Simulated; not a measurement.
# Timings for C2H10FNSi3: MP2 and CCSD(T)

C2H10FNSi3 (SMILES C=C[SiH](F)N([SiH3])[SiH3]) has 17 atoms, and is taken here as neutral and with spin multiplicity 3, which need not be its ground state. A run at the CCSD(T)/def2-SVP level (160 basis functions) needed 2.4 min, on 4 threads of an Arm Neoverse V2.

Neighbour distances include: Si–F 1.64 Å, Si–N 1.74 to 1.77 Å, Si–C 1.85 Å, C–C 1.45 Å. Single points, computed with an electronic-structure code. Settings: unrestricted. Each run used 4 threads of an Arm Neoverse V2.
- MP2 (def2-TZVPP, 390 functions; 19 frozen orbitals): 18 s; energy −1103.55503 hartree, correlation energy −1.10994 hartree
- CCSD(T) (def2-SVP, 160 functions; 19 frozen orbitals): 2.4 min; energy −1102.83172 hartree, correlation energy −0.98508 hartree

No cost ratio is given, since the runs differ in settings.

The CCSD(T)/def2-SVP run was launched with `dft run input.yaml --threads 4 --pin off --max-ram 7830MiB --events-out events.jsonl --progress --plain --runs-dir runs`.

Each time is the wall time of a single run on a host shared with other jobs, which makes it rough. The times of the program are those of a development build of December 2026. Unless noted, its times include a search for a lower state from other starts. Results belong to these settings; their convergence is not shown here.
